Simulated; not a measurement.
The cost of calculations on C2H5AlCl

C2H5AlCl has 9 atoms, and is taken here as neutral and with spin multiplicity 2. A run at the r²SCAN-D4/def2-SVP level (89 basis functions) needed 3.9 s, on 2 threads of an Arm Neoverse V1. Every run below took under ten seconds.

Neighbour distances include: Al–Cl 2.27 Å, C–Cl 1.75 Å, Al–C 2.09 Å, C–C 1.45 Å. Single points, run with an electronic-structure code. Settings: unrestricted. Each run used 2 threads of an Arm Neoverse V1.

Method     Basis                    Energy (hartree)  Wall time  Notes
r²SCAN-D4  def2-SVP (89 functions)  −781.38599        3.9 s      no search from other starts
HF         STO-3G (33 functions)    −771.24782        0.18 s

No ratio is drawn from the two times, since the runs differ in settings.

The r²SCAN-D4/def2-SVP run was launched with:
    dft run input.yaml --threads 2 --pin off --max-ram 4350MiB --events-out events.jsonl --progress --plain --runs-dir runs

Times are wall-clock times, each measured once on a shared host, where other jobs can slow it. The times of the program are those of a development build of December 2026. Unless noted, its times include a search for a lower state from other starts. Results belong to these settings; their convergence is not shown here.
